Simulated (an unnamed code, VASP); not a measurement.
# What r²SCAN cost for Li3OCl

The system is a crystal of composition Li3OCl. A relaxation of cell and atoms at the r²SCAN+rVV10 level (10 atoms, 6×6×4 k mesh) needed 95 min in VASP, with 1 MPI rank on an Intel Xeon.

Starting cell: 10 atoms, space group P6_3/mmc, edges of 5.568, 5.568 and 5.299 Å, angles of 90°, 90° and 120°, 14.23 Å³ per atom. Relaxation of cell and atoms, computed with VASP 6.6.1. Settings: plane waves to 830 eV with PAW (Cl, Li_sv, O); a 6×6×4 k mesh; no spin polarisation. r²SCAN+rVV10 took 95 min with 1 MPI rank on an Intel Xeon. Result: relaxed volume 14.05 Å³/atom, gap 2.06 eV.

The time of r²SCAN+rVV10 includes a first relaxation with PBE, which took 12 min.

Starting cell: 10 atoms, space group P6_3/mmc, edges of 5.524, 5.524 and 4.518 Å, angles of 90°, 90° and 120°, 11.94 Å³ per atom. Relaxation of cell and atoms, run with the unnamed code. Settings: plane waves to 420 eV with PAW; a 6×6×6 k mesh; no spin polarisation; PBEsol. Result: relaxed volume 14.23 Å³/atom, gap 1.57 eV.

Each step of the r²SCAN+rVV10 run was launched with `mpirun -np 1 vasp_std > vasp.out`.

Times are wall-clock times, each measured once on a shared host, where other jobs can slow it. Gaps are read on the k mesh, which can miss the band edges. The results hold for the settings shown, and need not be converged.
